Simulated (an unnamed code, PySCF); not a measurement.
# Timings for InSiNH5Cl3: PBE, CCSD(T) and more

InSiNH5Cl3 (SMILES [SiH3][NH2+][In-]([Cl])([Cl])[Cl]) has 11 atoms, and is taken here as neutral and with spin multiplicity 1. A run at the CCSD(T)/def2-SVP level (137 basis functions) needed 23 s in the unnamed code, on 4 threads of an Arm Neoverse V1.

Neighbour distances include: In–Cl 2.33 Å, In–N 2.30 Å, Si–N 1.80 Å, Si–H 1.48 Å. Single points, computed with the unnamed code. Settings: core potential. Each one ran with 4 threads of an Arm Neoverse V1.

| Method | Basis | Energy (hartree) | Correlation energy (hartree) | HOMO–LUMO gap (eV) | Dipole (D) | Wall time | Notes |
| --- | --- | --- | --- | --- | --- | --- | --- |
| LDA | def2-TZVPP (319 functions) | −1911.84669 | – | 4.50 | – | 2.9 s |  |
| BLYP-D4 | def2-TZVPP (319 functions) | −1918.20648 | – | 4.56 | – | 5.5 s |  |
| B97M-V | def2-TZVPP (319 functions) | −1917.83687 | – | 5.33 | – | 21 s |  |
| r²SCAN-D4 | def2-TZVPP (319 functions) | −1918.20020 | – | 5.29 | 5.86 | 13 s | also forces |
| HSE06-D4 | def2-TZVPP (319 functions) | −1917.60477 | – | 6.22 | – | 11 s |  |
| PBE0-D4 | def2-TZVPP (319 functions) | −1917.63953 | – | 6.99 | – | 10 s |  |
| r²SCAN0-D4 | def2-TZVPP (319 functions) | −1918.14901 | – | 7.39 | – | 16 s |  |
| B2PLYP | def2-TZVPP (319 functions) | −1917.50339 | – | – | – | 15 s | 25 frozen orbitals |
| MP2 | def2-TZVPP (319 functions) | −1915.49742 | −1.19318 | – | – | 10 s | 25 frozen orbitals |
| RPA@PBE | def2-TZVPP (319 functions) | −1916.14007 | −1.92447 | – | – | 14 s | 25 frozen orbitals |
| CCSD(T) | def2-SVP (137 functions) | −1914.49884 | −0.84557 | – | – | 23 s | 25 frozen orbitals |

At the same numerical settings on the same kind of machine, B2PLYP/def2-TZVPP took about 5.2 times as long as LDA/def2-TZVPP, MP2/def2-TZVPP about 3.5 times and RPA@PBE/def2-TZVPP about 4.9 times. No ratio to LDA/def2-TZVPP is drawn for r²SCAN-D4/def2-TZVPP or CCSD(T)/def2-SVP, since the runs differ in settings.

Another geometry was used too. Neighbour distances include: In–Cl 2.33 Å, In–N 2.29 Å, Si–N 1.80 Å, Si–H 1.48 Å. Single points, computed with PySCF 2.14.0. Settings: density fitting; core potential. Hardware for each run: 2 threads of an Arm Neoverse V2.

| Method | Basis | Energy (hartree) | Correlation energy (hartree) | HOMO–LUMO gap (eV) | Dipole (D) | Notes |
| --- | --- | --- | --- | --- | --- | --- |
| PBE-D4 | def2-TZVPP (319 functions) | −1917.49152 | – | 4.69 | 5.57 |  |
| r²SCAN-D4 | def2-TZVPP (319 functions) | −1918.20203 | – | 5.30 | 5.69 |  |
| B3LYP-D4 | def2-TZVPP (319 functions) | −1918.42764 | – | 6.42 | 5.69 |  |
| PBE-QIDH | def2-TZVPP (319 functions) | −1917.09273 | – | – | – | 25 frozen orbitals |
| MP2 | def2-TZVPP (319 functions) | −1915.49855 | −1.19325 | – | – | 25 frozen orbitals |
| CCSD(T) | def2-SVP (137 functions) | −1914.50310 | −0.84728 | – | – | 25 frozen orbitals |

The CCSD(T)/def2-SVP (unnamed code) run was launched with `dft run in.yaml --threads 4 --pin off --events-out ev --progress --plain --max-ram 11315MiB`.

Times are wall-clock times, each measured once on a shared host, where other jobs can slow it. The times of the unnamed code are those of a development build of December 2026. Unless noted, its times include a search for a lower state from other starts. Results belong to these settings; their convergence is not shown here.
